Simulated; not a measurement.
# Timings for C3H4LiN: PBE, CCSD(T) and more

C3H4LiN has 9 atoms, and is taken here as neutral and with spin multiplicity 1. A run at the CCSD(T)/def2-TZVPP level (199 basis functions) needed 76 s, on 2 threads of an Arm Neoverse V2. Every run below took under five minutes.

Neighbour distances include: C–N 1.31 to 1.49 Å, C–C 1.23 Å, Li–C 2.03 to 2.32 Å, N–H 1.01 Å. Single points, run with an electronic-structure code. Settings: def2-TZVPP (199 functions). Hardware for each run: 2 threads of an Arm Neoverse V2.
- PBE-D4: 2.1 s; energy −178.72568 hartree
- r²SCAN-D4: 4.5 s; energy −178.85392 hartree
- B3LYP-D4: 3.0 s; energy −178.98393 hartree
- PBE0-D4: 2.9 s; energy −178.73705 hartree, HOMO–LUMO gap 4.70 eV
- ωB97M-V: 9.5 s; energy −178.88227 hartree
- CCSD(T) (4 frozen orbitals): 76 s; energy −178.57544 hartree, correlation energy −0.79107 hartree

With matching settings and hardware, r²SCAN-D4 took about 2.1 times as long as PBE-D4, ωB97M-V about 4.4 times and CCSD(T) about 35 times.

The CCSD(T) run was launched with `dft run in.yaml --threads 2 --pin off --events-out ev --progress --plain --max-ram 4352MiB`.

Times are wall-clock times, each measured once on a host shared with other jobs, which makes it rough. The times of the program are those of a development build of December 2026. Unless noted, its times include a search for a lower state from other starts. Results belong to these settings; their convergence is not shown here.
